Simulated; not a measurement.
NaGeH2O: results and run times by method

NaGeH2O (SMILES [OH][GeH+][Na]) has 5 atoms, and is taken here with a charge of +1 and with spin multiplicity 1. A run at the CCSD(T)/def2-TZVPP level (139 basis functions) took 34 s, on 2 threads of an Arm Neoverse V1. Every run below took under a minute.

Neighbour distances: Na–Ge 3.03 Å, Ge–O 1.75 Å, Ge–H 1.56 Å, O–H 0.96 Å. Single points, computed with an electronic-structure code. Settings: def2-TZVPP (139 functions). Hardware for each run: 2 threads of an Arm Neoverse V1.

Method     Energy (hartree)  Correlation energy (hartree)  HOMO–LUMO gap (eV)  Wall time  Notes
PBE-D4     −2315.05584       –                             –                   1.9 s
r²SCAN-D4  −2315.48763       –                             –                   4.1 s
B3LYP-D4   −2315.62977       –                             –                   3.0 s
PBE0-D4    −2315.12028       –                             4.86                2.3 s
ωB97M-V    −2315.41086       –                             –                   9.5 s
CCSD(T)    −2313.78893       −0.67227                      –                   34 s       11 frozen orbitals

With matching settings and hardware, r²SCAN-D4 took about 2.1 times as long as PBE-D4, ωB97M-V about 5.0 times and CCSD(T) about 18 times.

The CCSD(T) run was launched with:
    dft run in.yaml --threads 2 --pin off --events-out ev --progress --plain --max-ram 4352MiB

Times are wall-clock times, each measured once on a shared host, where other jobs can slow it. The program was a development build of December 2026, and later builds may differ in speed. Unless noted, its times include a search for a lower state from other starts. The results hold for the settings shown, and need not be converged.
